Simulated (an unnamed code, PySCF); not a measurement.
# The cost of calculations on C3H10SSi2

C3H10SSi2 (SMILES C=CC[SiH2]S[SiH3]) has 16 atoms, and is taken here as neutral and with spin multiplicity 1. A run at the CCSD(T)/def2-SVP level (146 basis functions) needed 30 s in the unnamed code, on 2 threads of an Intel Xeon at 2.7 GHz.

Neighbour distances include: Si–S 2.15 to 2.16 Å, Si–C 1.89 Å, C–C 1.34 to 1.50 Å, Si–H 1.49 to 1.50 Å. Single points, computed with the unnamed code. Each one ran with 2 threads of an Intel Xeon at 2.7 GHz.

| Method | Basis | Energy (hartree) | Correlation energy (hartree) | Wall time | Notes |
| --- | --- | --- | --- | --- | --- |
| MP2 | def2-TZVPP (359 functions) | −1095.86358 | −0.92838 | 22 s | 18 frozen orbitals |
| CCSD(T) | def2-SVP (146 functions) | −1095.31484 | −0.85407 | 30 s | 18 frozen orbitals |

No ratio is drawn from the two times, since the runs differ in settings.

Another geometry was used too. Neighbour distances include: Si–S 2.14 to 2.15 Å, Si–C 1.90 Å, C–C 1.32 to 1.49 Å, Si–H 1.45 to 1.46 Å. NMR calculation with field gradients, run with PySCF 2.14.0 (with in-house routines). Settings: aug-cc-pVDZ (240 functions); density fitting; B97-2. Result: mean C shielding 107.5 ppm, mean H shielding 27.39 ppm, HOMO–LUMO gap 6.58 eV.

Another geometry was used too. Neighbour distances include: Si–S 2.15 Å, Si–C 1.91 Å, C–C 1.32 to 1.49 Å, Si–H 1.45 to 1.46 Å. Single point, run with the unnamed code. Settings: def2-SVP (146 functions); no search from other starts. r²SCAN-D4 took 2.8 s on 2 threads of an Intel Xeon at 2.7 GHz. Result: energy −1096.98630 hartree, HOMO–LUMO gap 5.55 eV.

The CCSD(T)/def2-SVP run was launched with `dft run input.yaml --threads 2 --pin off --max-ram 5220MiB --events-out events.jsonl --progress --plain --runs-dir runs`.

Times are wall-clock times, each measured once on a shared host, where other jobs can slow it. The times of the unnamed code are those of a development build of December 2026. Unless noted, its times include a search for a lower state from other starts. Results belong to these settings; their convergence is not shown here.
